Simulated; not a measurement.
Timings for AsP6: PBE, CCSD(T) and more

AsP6 has 7 atoms, and is taken here with a charge of −1 and with spin multiplicity 1. A run at the CCSD(T)/def2-SVPD level (182 basis functions) took 72 s, on 4 threads of an Arm Neoverse V1, building on an earlier run. Every run below took under five minutes.

Neighbour distances: As–P 2.26 to 2.39 Å, P–P 2.13 to 2.29 Å. Single points, computed with an electronic-structure code. Settings: no search from other starts; started from an earlier run. Each run used 4 threads of an Arm Neoverse V1.

Method      Basis                       Energy (hartree)  Correlation energy (hartree)  HOMO–LUMO gap (eV)  Wall time  Notes
PBE-D4      def2-TZVPD (312 functions)  −4283.03262       –                             1.87                9.0 s      also forces
r²SCAN-D4   def2-TZVPD (312 functions)  −4284.10323       –                             2.13                17 s
PBE0-D4     def2-TZVPD (312 functions)  −4283.23934       –                             3.38                22 s
r²SCANh-D4  def2-TZVPD (312 functions)  −4284.08114       –                             2.69                25 s
B2PLYP      def2-TZVPD (312 functions)  −4283.13618       –                             –                   22 s       39 frozen orbitals
CCSD(T)     def2-SVPD (182 functions)   −4278.90087       −1.07998                      –                   72 s       39 frozen orbitals

No ratio to PBE-D4/def2-TZVPD is drawn for the higher levels, since the runs differ in settings.

The CCSD(T)/def2-SVPD run was launched with:
    dft run in.yaml --threads 4 --pin off --events-out ev --progress --plain --max-ram 4787MiB

Each time is the wall time of a single run on a shared host, where other jobs can slow it. The times of the program are those of a development build of December 2026. Results belong to these settings; their convergence is not shown here.
